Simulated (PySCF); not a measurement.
# What PBE and CCSD(T) cost for Si2H8O

Si2H8O has 11 atoms, and is taken here as neutral and with spin multiplicity 1. A run at the CCSD(T)/def2-TZVPP level (227 basis functions) finished in 10 min in PySCF, on 2 threads of an Intel Xeon Platinum 8259CL (Cascade Lake).

Neighbour distances: Si–O 1.68 to 1.86 Å, Si–H 1.48 to 1.71 Å, O–H 1.09 Å. The geometry comes from a search for a transition state. Single points, computed with PySCF 2.14.0. Settings: def2-TZVPP (227 functions); density fitting. Each one ran with 2 threads of an Intel Xeon Platinum 8259CL (Cascade Lake).

| Method | Energy (hartree) | Correlation energy (hartree) | HOMO–LUMO gap (eV) | Dipole (D) | Wall time | Notes |
| --- | --- | --- | --- | --- | --- | --- |
| PBE-D4 | −658.63394 | – | 5.03 | 2.40 | 18 s |  |
| SVWN5 | −656.10537 | – | 4.82 | 2.32 | 12 s |  |
| r²SCAN-D4 | −658.93403 | – | 5.67 | 2.49 | 26 s |  |
| B3LYP-D4 | −659.09311 | – | 6.66 | 2.55 | 14 s |  |
| PBE0-D4 | −658.69610 | – | 7.02 | 2.54 | 13 s |  |
| ωB97M-V | −658.93193 | – | 10.87 | 2.64 | 80 s |  |
| PBE-QIDH | −658.51277 | – | – | – | 14 s | 11 frozen orbitals |
| MP2 | −657.92946 | −0.54514 | – | – | 2.9 s | 11 frozen orbitals |
| CCSD(T) | −657.99826 | −0.61393 | – | – | 10 min | 11 frozen orbitals |

With matching settings and hardware, ωB97M-V took about 4.5 times as long as PBE-D4, PBE-QIDH about 0.81 times and CCSD(T) about 35 times. A ratio under one can come from fewer iterations or a quieter host. No ratio to PBE-D4 is drawn for MP2, because of a very short run. MP2 gives 89 % of the correlation energy of CCSD(T).

The CCSD(T) run was launched with `python input.py`.

Times are wall-clock times, each measured once on a host shared with other jobs, which makes it rough. The results hold for the settings shown, and need not be converged.
